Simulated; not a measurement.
# Timings for CH3InSi: HF and r²SCAN

CH3InSi (SMILES [CH2]1[SiH-][In+]1) has 6 atoms, and is taken here as neutral and with spin multiplicity 1. A run at the r²SCAN-D4/def2-SVP level (73 basis functions) took 1.0 s, on 2 threads of an Arm Neoverse V2. Every run below took under ten seconds.

Neighbour distances include: In–Si 2.87 Å, In–C 2.42 Å, Si–C 1.84 Å, Si–H 1.51 Å. Single points, computed with an electronic-structure code. Hardware for each run: 2 threads of an Arm Neoverse V2.

| Method | Basis | Energy (hartree) | Wall time | Notes |
| --- | --- | --- | --- | --- |
| r²SCAN-D4 | def2-SVP (73 functions) | −519.36834 | 1.0 s | no search from other starts; core potential |
| HF | STO-3G (44 functions) | −6007.49661 | 0.26 s |  |

No ratio is drawn from the two times, since the runs differ in settings.

The r²SCAN-D4/def2-SVP run was launched with `dft run input.yaml --threads 2 --pin off --max-ram 4350MiB --events-out events.jsonl --progress --plain --runs-dir runs`.

Times are wall-clock times, each measured once on a host shared with other jobs, which makes it rough. The program was a development build of December 2026, and later builds may differ in speed. Unless noted, its times include a search for a lower state from other starts. The results hold for the settings shown, and need not be converged.
